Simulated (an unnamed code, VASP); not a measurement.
# The cost of calculations on CdSiN2

The system is a crystal of composition CdSiN2. A run at the G₀W₀@PBE level (4 atoms, 6×6×4 k mesh) needed 25 min in VASP, with 1 MPI rank on an Intel Xeon.

Cell: 4 atoms, space group P-4m2, edges of 3.034, 3.034 and 5.110 Å, angles of 90°, 11.76 Å³ per atom. Single points, run with VASP 6.6.1. Settings: no spin polarisation.

| Method | Basis | k mesh | Gap (eV) | Pressure (GPa) | Largest force (eV/Å) | Wall time | Hardware | Notes |
| --- | --- | --- | --- | --- | --- | --- | --- | --- |
| PBE | PAW (Cd, N, Si), 520 eV | 6×6×4 | 1.18 | 5.3 | 0.023 | 47 s | 1 MPI rank, AMD EPYC 7R13 (Zen 3) | also forces and stress |
| r²SCAN | PAW (Cd, N, Si), 520 eV | 6×6×4 | 1.55 | 0.9 | 0.119 | 3.1 min | 1 MPI rank, AMD EPYC 7R13 (Zen 3) | also forces and stress |
| HSE06 | PAW (Cd, N, Si), 520 eV | 4×4×4 | 2.44 | −0.4 | 0.066 | 19 min | 1 MPI rank, AMD EPYC (Zen 5) | also forces and stress |
| G₀W₀@PBE | PAW (Cd_GW, N_GW, Si_GW), 500 eV | 6×6×4 | 2.04 | – | – | 25 min | 1 MPI rank, Intel Xeon | 75 bands; screening to 150 eV; PRECFOCK = Fast |
| G₀W₀@r²SCAN | PAW (Cd_GW, N_GW, Si_GW), 500 eV | 4×4×2 | 2.18 | – | – | 4.9 min | 1 MPI rank, AMD EPYC (Zen 5) | 75 bands; screening to 150 eV; PRECFOCK = Fast |

With matching settings and hardware, r²SCAN took about 3.9 times as long as PBE. No ratio to PBE is drawn for HSE06, G₀W₀@PBE or G₀W₀@r²SCAN, since the runs differ in hardware and settings. From PBE to r²SCAN the gap goes from 1.18 to 1.55 eV. The 2.04 eV of G₀W₀@PBE is a quasiparticle gap; its starting point has 1.16 eV. The times of r²SCAN and HSE06 include a first step with PBE, which took 46 s and 10 s. Of the 4.9 min for G₀W₀@r²SCAN, the GW step itself took 2.7 min.

The cell is the same as above. Single points with forces and stress, computed with the unnamed code. Settings: no spin polarisation.

| Method | Basis | k mesh | Gap (eV) | Pressure (GPa) | Largest force (eV/Å) | Notes |
| --- | --- | --- | --- | --- | --- | --- |
| PBE | PAW, 420 eV | 6×6×4 | 1.16 | 4.6 | 0.092 |  |
| r²SCAN | PAW, 500 eV | 8×8×4 | 1.51 | 0.0 | 0.004 |  |
| HF | PAW, 420 eV | 6×6×4 | 9.88 | 1.3 | 0.059 | also bands on a path and fields on a grid |
| HSE06 | PAW, 420 eV | 6×6×4 | 2.39 | −0.9 | 0.104 | also bands on a path |

No ratio to PBE is drawn for r²SCAN or HSE06, since the runs differ in hardware and settings. From PBE to HSE06 the gap goes from 1.16 to 2.39 eV.

The starting cell is the same as above. Relaxation of cell and atoms, computed with the unnamed code. Further output: fields on a grid. Settings: plane waves to 420 eV with PAW; a 6×6×4 k mesh; no spin polarisation. HSE06 result: relaxed volume 11.70 Å³/atom, gap 2.45 eV.

Starting cell: 4 atoms, space group P-4m2, edges of 3.063, 3.063 and 5.138 Å, angles of 90°, 12.05 Å³ per atom. Relaxations of cell and atoms, computed with VASP 6.6.1. Settings: plane waves to 600 eV with PAW (Cd, N, Si); an 8×8×4 k mesh; no spin polarisation. Each run used 1 MPI rank on an Intel Xeon 6975P-C (Granite Rapids).

| Method | Relaxed volume (Å³/atom) | Gap (eV) | Wall time |
| --- | --- | --- | --- |
| PBEsol | 11.76 | 1.17 | 50 s |
| r²SCAN | 11.83 | 1.51 | 4.0 min |

No cost ratio is given, since the runs differ in settings. The cell relaxes to 11.83 Å³ per atom with r²SCAN, against 11.76 with PBEsol. The time of r²SCAN includes a first step with PBE, which took 11 s. A busy host probably lengthened the run of r²SCAN.

Each step of the G₀W₀@PBE run was launched with `mpirun -np 1 vasp_std > vasp.out`.

Times are wall-clock times, each measured once on a host shared with other jobs, which makes it rough. Gaps are read on the k mesh, which can miss the band edges. The results hold for the settings shown, and need not be converged.
